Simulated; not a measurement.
# The cost of calculations on Na2CdGe2Se6

The system is a periodic cell of composition Na2CdGe2Se6. A run at the PBE0 level (22 atoms, 2×2×2 k mesh) finished in 2.6 min, on 6 threads of an AMD EPYC 9R45 (Zen 5).

Starting cell: 22 atoms, space group Cc, edges of 7.605, 7.605 and 12.069 Å, angles of 94.4°, 94.4° and 120.1°, 27.11 Å³ per atom. Relaxations of cell and atoms, computed with an electronic-structure code. Settings: a 4×4×2 k mesh; no spin polarisation. Each one ran with 6 threads of an AMD EPYC 9R45 (Zen 5).

| Method | Basis | Relaxed volume (Å³/atom) | Gap (eV) | Wall time |
| --- | --- | --- | --- | --- |
| LDA | PAW (an earlier set), 420 eV | 25.77 | 1.34 | 76 s |
| PBE | PAW (an earlier set), 420 eV | 29.08 | 1.39 | 1.8 min |
| r²SCAN | PAW (an earlier set), 500 eV | 27.94 | 1.94 | 2.8 min |

No ratio to PBE is drawn for r²SCAN, since the runs differ in settings.

Another cell: 22 atoms, space group Cc, edges of 7.670, 7.670 and 12.220 Å, angles of 94.3°, 94.3° and 120.1°, 27.94 Å³ per atom. Single point with forces, stress, DOS, Bader charges, populations and fields on a grid, run with an electronic-structure code. Settings: plane waves to 420 eV with PAW (an earlier set); a 2×2×2 k mesh; no spin polarisation. PBE0 took 2.6 min on 6 threads of an AMD EPYC 9R45 (Zen 5). Result: gap 3.12 eV, pressure 0.1 GPa, largest force 0.135 eV/Å.

The PBE0 run was launched with `dft run input.yaml --threads 6 --pin off --max-ram 14336MiB --backend cpu --events-out ev --progress --plain --runs-dir out`.

Times are wall-clock times, each measured once on a shared host, where other jobs can slow it. The times of the program are those of a development build of December 2026. Gaps are read on the k mesh, which can miss the band edges. Results belong to these settings; their convergence is not shown here.
